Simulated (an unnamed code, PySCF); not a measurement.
# C5H14Si: results and run times by method

C5H14Si (SMILES CC(C)CC[SiH3]) has 20 atoms, and is taken here as neutral and with spin multiplicity 1.

Neighbour distances: Si–C 1.90 Å, C–C 1.53 Å, Si–H 1.46 to 1.47 Å, C–H 1.09 to 1.10 Å. Single points, computed with the unnamed code. Each one ran with 4 threads of an Arm Neoverse V1.
- r²SCAN-D4 (def2-SVP, 158 functions; no search from other starts): 2.3 s; energy −488.06053 hartree
- HF (STO-3G, 48 functions): 0.20 s; energy −480.82272 hartree

No cost ratio is given, since the runs differ in settings.

Another geometry was used too. Neighbour distances: Si–C 1.90 Å, C–C 1.53 Å, Si–H 1.46 Å, C–H 1.09 to 1.10 Å. TDDFT calculation with polarisability, run with PySCF 2.14.0 (with in-house routines). Settings: def2-SVPD (236 functions); density fitting; ωB97X-D (1 singlet). Result: lowest singlet excitation 8.08 eV, HOMO–LUMO gap 12.18 eV.

The r²SCAN-D4/def2-SVP run was launched with `dft run input.yaml --threads 4 --pin off --max-ram 7830MiB --events-out events.jsonl --progress --plain --runs-dir runs`.

Times are wall-clock times, each measured once on a host shared with other jobs, which makes it rough. The times of the unnamed code are those of a development build of December 2026. Unless noted, its times include a search for a lower state from other starts. Results belong to these settings; their convergence is not shown here.
